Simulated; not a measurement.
# What LDA and CCSD(T) cost for CH3NOS

CH3NOS (SMILES NC(=O)S) has 7 atoms, and is taken here as neutral and with spin multiplicity 1. A run at the CCSD(T)/def2-TZVPP level (177 basis functions) took 36 s, on 2 threads of an Arm Neoverse V2. Every run below took under a minute.

Neighbour distances include: C–S 1.79 Å, C–O 1.20 Å, C–N 1.36 Å, S–H 1.34 Å. Single points, computed with an electronic-structure code. Each one ran with 2 threads of an Arm Neoverse V2.

| Method | Basis | Energy (hartree) | Correlation energy (hartree) | HOMO–LUMO gap (eV) | Dipole (D) | Wall time | Notes |
| --- | --- | --- | --- | --- | --- | --- | --- |
| LDA | def2-TZVPP (177 functions) | −565.47954 | – | 5.36 | – | 0.85 s |  |
| BLYP-D4 | def2-TZVPP (177 functions) | −568.15399 | – | 5.33 | – | 1.4 s |  |
| B97M-V | def2-TZVPP (177 functions) | −568.04836 | – | 6.04 | – | 6.5 s |  |
| r²SCAN-D4 | def2-TZVPP (177 functions) | −568.06901 | – | 6.08 | 4.32 | 3.5 s | also forces |
| HSE06-D4 | def2-TZVPP (177 functions) | −567.84328 | – | 6.89 | – | 2.2 s |  |
| PBE0-D4 | def2-TZVPP (177 functions) | −567.85896 | – | 7.67 | – | 2.1 s |  |
| r²SCANh-D4 | def2-TZVPP (177 functions) | −568.05534 | – | 6.92 | – | 4.0 s |  |
| B2PLYP | def2-TZVPP (177 functions) | −567.93082 | – | – | – | 3.4 s | 8 frozen orbitals |
| MP2 | def2-QZVPP (331 functions) | −567.40845 | −0.83242 | – | – | 11 s | 8 frozen orbitals |
| RPA@PBE | def2-TZVPP (177 functions) | −567.72628 | −1.22153 | – | – | 3.7 s | 8 frozen orbitals |
| CCSD(T) | def2-TZVPP (177 functions) | −567.38752 | −0.83063 | – | – | 36 s | 8 frozen orbitals |

With matching settings and hardware, B2PLYP/def2-TZVPP took about 2.4 times as long as BLYP-D4/def2-TZVPP, RPA@PBE/def2-TZVPP about 2.6 times and CCSD(T)/def2-TZVPP about 25 times. No ratio to BLYP-D4/def2-TZVPP is drawn for r²SCAN-D4/def2-TZVPP or MP2/def2-QZVPP, since the runs differ in settings.

The CCSD(T)/def2-TZVPP run was launched with `dft run in.yaml --threads 2 --pin off --events-out ev --progress --plain --max-ram 4352MiB`.

Each time is the wall time of a single run on a shared host, where other jobs can slow it. The program was a development build of December 2026, and later builds may differ in speed. Unless noted, its times include a search for a lower state from other starts. Results belong to these settings; their convergence is not shown here.
